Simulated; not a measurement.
Timings for C5H6NOP: r²SCAN, CCSD(T) and more

C5H6NOP (SMILES Nc1cpcc(O)c1) has 14 atoms, and is taken here as neutral and with spin multiplicity 1. A run at the CCSD(T)/def2-SVP level (146 basis functions) needed 65 s, on 2 threads of an Arm Neoverse V2.

Neighbour distances include: C–P 1.74 Å, C–O 1.36 Å, C–N 1.39 Å, C–C 1.41 to 1.42 Å. Single points, computed with an electronic-structure code. Each one ran with 2 threads of an Arm Neoverse V2.

Method   Basis                       Energy (hartree)  Correlation energy (hartree)  Wall time  Notes
MP2      def2-TZVPP (343 functions)  −664.38266        −1.38286                      20 s       12 frozen orbitals
CCSD(T)  def2-SVP (146 functions)    −663.72586        −1.21180                      65 s       12 frozen orbitals

No ratio is drawn from the two times, since the runs differ in settings.

Another geometry was used too. Neighbour distances include: C–P 1.72 to 1.73 Å, C–O 1.36 Å, C–N 1.38 Å, C–C 1.39 to 1.40 Å. Single point, run with an electronic-structure code. Settings: def2-SVP (146 functions); no search from other starts. r²SCAN-D4 took 3.9 s on 2 threads of an Arm Neoverse V2. Result: energy −664.92048 hartree, HOMO–LUMO gap 3.56 eV.

The CCSD(T)/def2-SVP run was launched with:
    dft run input.yaml --threads 2 --pin off --max-ram 5220MiB --events-out events.jsonl --progress --plain --runs-dir runs

Each time is the wall time of a single run on a shared host, where other jobs can slow it. The program was a development build of December 2026, and later builds may differ in speed. Unless noted, its times include a search for a lower state from other starts. Results belong to these settings; their convergence is not shown here.
